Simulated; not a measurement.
RhZn3: results and run times by method

The system is a crystal of composition RhZn3. A relaxation of cell and atoms at the r²SCAN level (8 atoms, 8×8×8 k mesh) needed 42 s, on 1 thread of a virtual AMD Turin (Zen 5). Every run below took under a minute.

Starting cell: 8 atoms, space group Pm-3n, edges of 4.794 Å, angles of 90°, 13.78 Å³ per atom. Relaxations of cell and atoms, run with an electronic-structure code. Settings: no spin polarisation.

Method  Basis        k mesh  Relaxed volume (Å³/atom)  Gap (eV)  Wall time  Hardware
PBE     PAW, 420 eV  4×4×4   14.39                     none      22 s       1 thread, Intel Xeon Platinum 8488C (Sapphire Rapids)
r²SCAN  PAW, 500 eV  8×8×8   13.83                     none      42 s       1 thread, virtual AMD Turin (Zen 5)

No ratio is drawn from the two times, since the runs differ in hardware and settings.

The r²SCAN run was launched with:
    dft run input.yaml --threads 1 --pin off --max-ram 3072MiB --backend cpu --events-out ev --progress --plain --runs-dir out

Times are wall-clock times, each measured once on a shared host, where other jobs can slow it. The times of the program are those of a development build of December 2026. Results belong to these settings; their convergence is not shown here.
